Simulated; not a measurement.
GeNH3O: results and run times by method

GeNH3O has 6 atoms, and is taken here as neutral and with spin multiplicity 1. A run at the MP2/def2-TZVP level (128 basis functions) needed 2.3 s, on 1 thread of an Arm Neoverse V2. Every run below took under a minute.

Neighbour distances include: Ge–O 1.79 Å, Ge–N 1.84 Å, N–O 1.51 Å, Ge–H 1.52 Å. Single points, computed with an electronic-structure code. Settings: def2-TZVP (128 functions). Hardware for each run: 1 thread of an Arm Neoverse V2.

Method   Energy (hartree)  Correlation energy (hartree)  Wall time  Notes
PBE      −2208.29251       –                             2.3 s
SVWN5    −2204.61510       –                             1.3 s
r²SCAN   −2208.66978       –                             4.8 s
HF       −2206.36672       –                             1.3 s
B3LYP    −2208.79005       –                             3.0 s
PBE0-D4  −2208.33901       –                             2.9 s
ωB97M-V  −2208.58191       –                             11 s
MP2      −2207.06750       −0.70075                      2.3 s      11 frozen orbitals

With matching settings and hardware, ωB97M-V took about 4.8 times as long as PBE, and MP2 about as long. No ratio to PBE is drawn for r²SCAN, since the runs differ in settings.

The MP2 run was launched with:
    dft run run.yaml --threads 1 --pin off --max-ram 3480MiB --events-out events.jsonl --progress --plain --runs-dir runs

Each time is the wall time of a single run on a host shared with other jobs, which makes it rough. The program was a development build of December 2026, and later builds may differ in speed. Unless noted, its times include a search for a lower state from other starts. The results hold for the settings shown, and need not be converged.
